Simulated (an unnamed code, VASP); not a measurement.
# Timings for Bi2TeSe2: PBEsol and r²SCAN

The system is a crystal of composition Bi2TeSe2. A relaxation of cell and atoms at the r²SCAN+rVV10 level (5 atoms, 6×6×2 k mesh) finished in 55 min in VASP, with 1 MPI rank on an Intel Xeon.

Starting cell: 5 atoms, space group P-3m1, edges of 4.103, 4.103 and 10.007 Å, angles of 90°, 90° and 120°, 29.18 Å³ per atom. Relaxation of cell and atoms, computed with VASP 6.6.1. Settings: plane waves to 550 eV with PAW (Bi_d, Se, Te); a 6×6×2 k mesh; no spin polarisation. r²SCAN+rVV10 took 55 min with 1 MPI rank on an Intel Xeon. Result: relaxed volume 30.84 Å³/atom, no gap.

The time of r²SCAN+rVV10 includes a first relaxation with PBE, which took 6.1 min.

Starting cell: 10 atoms, space group P1, edges of 8.063, 3.985 and 10.020 Å, angles of 89.6°, 90.1° and 118.3°, 28.35 Å³ per atom. Relaxation of cell and atoms, run with the unnamed code. Further output: fields on a grid. Settings: plane waves to 420 eV with PAW; a 6×6×2 k mesh; no spin polarisation; PBEsol. Result: relaxed volume 29.27 Å³/atom, no gap.

Each step of the r²SCAN+rVV10 run was launched with `mpirun -np 1 vasp_std > vasp.out`.

Each time is the wall time of a single run on a shared host, where other jobs can slow it. Results belong to these settings; their convergence is not shown here.
